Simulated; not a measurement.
# GdN at 2 levels of theory: results, times and hardware

The system is a crystal of composition GdN. A run at the r²SCAN+U level (4 atoms, 9×9×9 k mesh) needed 24 s, on 4 threads of an Arm Neoverse N1.

Starting cell: 2 atoms, space group R-3m, edges of 4.635 Å, angles of 41.9°, 20.05 Å³ per atom. Relaxation of cell and atoms, run with an electronic-structure code. Further output: populations. Settings: plane waves to 420 eV with PAW; a 5×5×5 k mesh; spin-polarised. PBE took 30 s on 1 thread of an Intel Xeon Platinum 8259CL (Cascade Lake). Result: relaxed volume 15.46 Å³/atom, no gap, net moment 7.00 μB.

Another cell: 4 atoms, space group R-3m, edges of 8.280, 8.280 and 8.665 Å, angles of 17.1°, 17.1° and 17.7°, 11.50 Å³ per atom. Single point with forces, stress and populations, run with an electronic-structure code. Settings: plane waves to 500 eV with PAW; a 9×9×9 k mesh; spin-polarised. r²SCAN+U (U = 2 eV on Gd) took 24 s on 4 threads of an Arm Neoverse N1. Result: no gap, pressure 58.6 GPa.

The r²SCAN+U run was launched with `dft run input.yaml --threads 4 --pin off --max-ram 6144MiB --backend cpu --events-out ev --progress --plain --runs-dir out`.

Times are wall-clock times, each measured once on a host shared with other jobs, which makes it rough. The times of the program are those of a development build of December 2026. The 5×5×5 mesh is coarse, and a denser one would cost more. The results hold for the settings shown, and need not be converged.
